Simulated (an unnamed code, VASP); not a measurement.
The cost of calculations on InN

The system is a crystal of composition InN. A relaxation of cell and atoms at the HSE06 level (2 atoms, 6×6×6 k mesh) finished in 25 s in the unnamed code, on 4 threads of an Intel Xeon 6975P-C (Granite Rapids).

Starting cell: 2 atoms, space group F-43m, edges of 3.535 Å, angles of 60°, 15.62 Å³ per atom. Relaxations of cell and atoms, computed with the unnamed code. Settings: no spin polarisation.

Method        Basis                         k mesh    Relaxed volume (Å³/atom)  Gap (eV)  Wall time  Hardware                                        Notes
LDA           PAW (an earlier set), 420 eV  14×14×14  15.07                     none      2.8 s      4 threads, AMD EPYC 9R45 (Zen 5)                also fields on a grid
PBE           PAW (an earlier set), 420 eV  14×14×14  16.09                     none      2.5 s      4 threads, AMD EPYC 9R45 (Zen 5)                also fields on a grid
r²SCAN+rVV10  PAW (an earlier set), 500 eV  14×14×14  15.49                     none      19 s       2 threads, Intel Xeon 6975P-C (Granite Rapids)  also fields on a grid
HSE06         PAW, 420 eV                   6×6×6     15.47                     0.51      25 s       4 threads, Intel Xeon 6975P-C (Granite Rapids)

No ratio to PBE is drawn for r²SCAN+rVV10 or HSE06, since the runs differ in hardware and settings.

The cell is the same as at the start above. Single points, computed with VASP 6.6.1. Settings: a 6×6×6 k mesh; no spin polarisation.

Method  Basis                  Gap (eV)  Pressure (GPa)
PBEsol  PAW (In_d, N), 600 eV  none      −0.9
r²SCAN  PAW (In_d, N), 660 eV  none      0.5
HSE06   PAW (In_d, N), 520 eV  0.48      −1.2

Another cell: 2 atoms, space group F-43m, edges of 3.539 Å, angles of 60°, 15.68 Å³ per atom. Single points with forces and stress, computed with the unnamed code. Settings: a 6×6×6 k mesh; no spin polarisation.

Method  Basis              Gap (eV)  Pressure (GPa)  Wall time  Hardware
PBE     all-electron LAPW  none      3.4             12 s       1 thread, Intel Xeon at 2.5 GHz (Skylake/Cascade Lake)
PBE0    PAW, 420 eV        1.08      −2.0            15 s       1 × NVIDIA H100 + 2 threads, AMD EPYC 7R13 (Zen 3)

No ratio is drawn from the two times, since the runs differ in hardware and settings.

The HSE06 (unnamed code) run was launched with:
    dft run input.yaml --threads 4 --pin off --max-ram 7372MiB --backend cpu --events-out ev --progress --plain --runs-dir out

Times are wall-clock times, each measured once on a host shared with other jobs, which makes it rough. Other jobs may have used the GPU too. The unnamed code was a development build of December 2026, and later builds may differ in speed. Gaps are read on the k mesh, which can miss the band edges. Results belong to these settings; their convergence is not shown here.
